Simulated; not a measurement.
# The cost of calculations on K2SnBr6

The system is a crystal of composition K2SnBr6. A relaxation of cell and atoms at the r²SCAN+rVV10 level (9 atoms, 6×6×6 k mesh) needed 2.6 min, on 4 threads of an Arm Neoverse V1. Every run below took under five minutes.

Starting cell: 9 atoms, space group P-62m, edges of 8.895, 8.895 and 3.782 Å, angles of 90°, 90° and 120°, 28.80 Å³ per atom. Relaxation of cell and atoms, computed with an electronic-structure code. Further output: fields on a grid. Settings: plane waves to 500 eV with PAW; a 6×6×6 k mesh; no spin polarisation. r²SCAN+rVV10 took 2.6 min on 4 threads of an Arm Neoverse V1. Result: relaxed volume 28.75 Å³/atom, no gap.

Starting cell: 9 atoms, space group P-62m, edges of 8.610, 8.610 and 4.700 Å, angles of 90°, 90° and 120°, 33.53 Å³ per atom. Relaxation of cell and atoms, computed with an electronic-structure code. Settings: plane waves to 420 eV with PAW; a 6×6×4 k mesh; no spin polarisation. PBEsol took 94 s on 4 threads of an Arm Neoverse V1. Result: relaxed volume 28.80 Å³/atom, no gap.

The r²SCAN+rVV10 run was launched with `dft run input.yaml --threads 4 --pin off --max-ram 4608MiB --backend cpu --events-out ev --progress --plain --runs-dir out`.

Times are wall-clock times, each measured once on a host shared with other jobs, which makes it rough. The program was a development build of December 2026, and later builds may differ in speed. Results belong to these settings; their convergence is not shown here.
